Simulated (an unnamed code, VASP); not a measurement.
# The cost of calculations on GeSi30

The system is a supercell of composition GeSi30 with a charge of −1 per cell. A run at the r²SCANh level (31 atoms, 1×1×1 k mesh) needed 33 min in VASP, with 1 MPI rank on an Intel Xeon.

Cell: 31 atoms, edges of 9.474 Å, angles of 109.5°, 21.12 Å³ per atom. Single points with forces, stress and populations, run with VASP 6.6.1. Settings: a 1×1×1 k mesh; spin-polarised; total moment held. Each one ran with 1 MPI rank on an Intel Xeon.

| Method | Basis | Largest force (eV/Å) | Net moment (μB) | Wall time | Notes |
| --- | --- | --- | --- | --- | --- |
| PBE | PAW (Ge_d, Si), 410 eV | 0.006 | 1.00 | 2.6 min |  |
| r²SCANh | PAW (Ge_d, Si), 450 eV | 0.248 | 1.00 | 33 min | PRECFOCK = Fast |

No ratio is drawn from the two times, since the runs differ in settings. The time of r²SCANh includes a first step with PBE, which took 3.5 min.

Cell: 31 atoms, edges of 9.474 Å, angles of 109.5°, 21.12 Å³ per atom. Its atoms' positions may differ from those above. Single points with forces, computed with the unnamed code. Settings: a 1×1×1 shifted k mesh; spin-polarised; total moment held. Each one ran with 8 threads of an AMD EPYC 9R45 (Zen 5).

| Method | Basis | Gap (eV) | Largest force (eV/Å) | Net moment (μB) |
| --- | --- | --- | --- | --- |
| PBE | PAW (an earlier set), 550 eV | 0.31 | 0.110 | 1.00 |
| r²SCAN | PAW (an earlier set), 500 eV | 0.60 | 0.296 | 1.00 |

Each step of the r²SCANh run was launched with `mpirun -np 1 vasp_gam > vasp.out`.

Times are wall-clock times, each measured once on a host shared with other jobs, which makes it rough. The unnamed code was a development build of December 2026. Gaps lie between the cell's highest filled and lowest empty level on the k mesh. The 1×1×1 mesh is coarse, and a denser one would cost more. Results belong to these settings; their convergence is not shown here.
